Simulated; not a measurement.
Timings for SiH2OBrCl: PBEsol, RPA@PBE and more

SiH2OBrCl (SMILES Br.O[Si]Cl) has 6 atoms, and is taken here as neutral and with spin multiplicity 1. A run at the RPA@PBE/aug-pcseg-1 level (131 basis functions) finished in 16 s, on 1 thread of an Intel Xeon at 2.5 GHz (Skylake/Cascade Lake).

Neighbour distances: Si–Cl 2.09 Å, Si–O 1.60 Å, Br–H 1.40 Å, O–H 0.96 Å. No bond of normal length joins SiHOCl and HBr, which come within 2.73 Å. Single points, computed with an electronic-structure code. Settings: aug-pcseg-1 (131 functions). Each one ran with 1 thread of an Intel Xeon at 2.5 GHz (Skylake/Cascade Lake).

Method     Energy (hartree)  Correlation energy (hartree)  Wall time  Notes
PBEsol-D4  −3396.08756       –                             9.9 s
RPBE-D4    −3399.79552       –                             9.3 s
B97M-V     −3399.28966       –                             30 s
HF         −3396.54584       –                             8.4 s
B3LYP      −3400.08162       –                             12 s
ωB97M-V    −3399.78574       –                             34 s
MP2        −3397.10350       −0.55766                      11 s       20 frozen orbitals
RPA@PBE    −3397.39121       −0.88349                      16 s       20 frozen orbitals

At the same numerical settings on the same kind of machine, ωB97M-V took about 3.7 times as long as RPBE-D4, MP2 about 1.2 times and RPA@PBE about 1.7 times.

The RPA@PBE run was launched with:
    dft run molecule.yaml --threads 1 --pin off --max-ram 2610MiB --events-out events.jsonl --progress --plain --runs-dir runs

Each time is the wall time of a single run on a host shared with other jobs, which makes it rough. The program was a development build of December 2026, and later builds may differ in speed. Unless noted, its times include a search for a lower state from other starts. The results hold for the settings shown, and need not be converged.
